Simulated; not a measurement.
# What PBE and PBE0 cost for Nb3Te5

Nb3Te5 has 8 atoms, and is taken here as neutral and with spin multiplicity 2. A run at the PBE0-D4/def2-SVP level (223 basis functions) needed 73 s, on 4 threads of an Intel Xeon at 2.5 GHz, building on an earlier run. Every run below took under five minutes.

Neighbour distances: Te–Te 2.84 Å, Nb–Te 2.65 to 3.08 Å, Nb–Nb 2.42 to 3.16 Å. Single points, computed with an electronic-structure code. Settings: def2-SVP (223 functions); unrestricted; no search from other starts; core potential; started from an earlier run. Each run used 4 threads of an Intel Xeon at 2.5 GHz.

| Method | Energy (hartree) | Dipole (D) | Wall time | Notes |
| --- | --- | --- | --- | --- |
| PBE-D4 | −1511.33967 | 5.06 | 29 s | also forces |
| r²SCAN-D4 | −1511.87519 | – | 82 s |  |
| PBE0-D4 | −1511.27703 | – | 73 s |  |

No ratio to PBE-D4 is drawn for r²SCAN-D4 or PBE0-D4, since the runs differ in settings. ⟨S²⟩ of the unrestricted determinant reaches 1.10, against 0.75 for a pure spin state.

The PBE0-D4 run was launched with `dft run in.yaml --threads 4 --pin off --events-out ev --progress --plain --max-ram 6963MiB`.

Each time is the wall time of a single run on a host shared with other jobs, which makes it rough. The times of the program are those of a development build of December 2026. The results hold for the settings shown, and need not be converged.
